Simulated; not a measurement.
# How long does CCSD(T) take for Ge2Si7H13F?

Ge2Si7H13F has 23 atoms, and is taken here as neutral and with spin multiplicity 1. A run at the CCSD(T)/def2-TZVPP level took 3.5 min, on one NVIDIA H100 GPU and 4 threads of an AMD EPYC 7R13 (Zen 3). Every run below took under five minutes.

Neighbour distances include: Ge–Ge 2.45 Å, Ge–Si 2.38 to 2.41 Å, Ge–F 1.99 Å, Si–Si 2.35 to 2.36 Å. No bond of normal length joins Ge2Si7H12F and H, which come within 1.19 Å. The geometry comes from a search for a transition state. Single points, run with an electronic-structure code. Settings: def2-TZVPP. Each one ran with one NVIDIA H100 GPU and 4 threads of an AMD EPYC 7R13 (Zen 3).

| Method | Energy (hartree) | Dipole (D) | Wall time | Notes |
| --- | --- | --- | --- | --- |
| LDA | −6273.18997 | 1.38 | 3.6 s | also forces |
| PBE-D4 | −6286.56015 | 1.28 | 3.8 s | also forces |
| B97M-V | −6286.95964 | 1.21 | 4.8 s | also forces |
| r²SCAN-D4 | −6288.06215 | 1.49 | 3.4 s | also forces |
| B3LYP-D4 | −6288.57175 | 1.39 | 3.7 s | also forces |
| PBE0-D4 | −6286.85991 | 1.47 | 3.8 s | also forces |
| ωB97M-V | −6287.84660 | 1.49 | 6.6 s | also forces |
| B2PLYP | −6286.61983 | – | 4.9 s |  |
| MP2 | −6282.01558 | – | 4.8 s |  |
| CCSD(T) | −6282.19842 | – | 3.5 min |  |

No ratio to PBE-D4 is drawn for the higher levels, because of different settings or a GPU on a shared host.

Each time is the wall time of a single run on a host shared with other jobs, which makes it rough. Other jobs may have used the GPU too. The program was a development build of December 2026, and later builds may differ in speed. Unless noted, its times include a search for a lower state from other starts. The results hold for the settings shown, and need not be converged.
